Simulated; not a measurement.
The cost of calculations on C6H4BF

C6H4BF (SMILES C#CB1C=CC(F)=C1) has 12 atoms, and is taken here as neutral and with spin multiplicity 1. A run at the r²SCAN-D4/def2-SVP level (132 basis functions) needed 9.1 s, on 2 threads of an Intel Xeon at 2.5 GHz (Skylake/Cascade Lake). Every run below took under ten seconds.

Neighbour distances: C–F 1.34 Å, C–C 1.21 to 1.48 Å, B–C 1.49 to 1.59 Å, C–H 1.05 to 1.08 Å. Single points, computed with an electronic-structure code. Each run used 2 threads of an Intel Xeon at 2.5 GHz (Skylake/Cascade Lake).

Method     Basis                     Energy (hartree)  HOMO–LUMO gap (eV)  Wall time  Notes
r²SCAN-D4  def2-SVP (132 functions)  −355.16293        1.96                9.1 s      no search from other starts
HF         STO-3G (44 functions)     −349.03415        –                   2.7 s

No ratio is drawn from the two times, since the runs differ in settings. A busy host probably lengthened the run of HF/STO-3G.

The r²SCAN-D4/def2-SVP run was launched with:
    dft run input.yaml --threads 2 --pin off --max-ram 5220MiB --events-out events.jsonl --progress --plain --runs-dir runs

Each time is the wall time of a single run on a shared host, where other jobs can slow it. The times of the program are those of a development build of December 2026. Unless noted, its times include a search for a lower state from other starts. The results hold for the settings shown, and need not be converged.
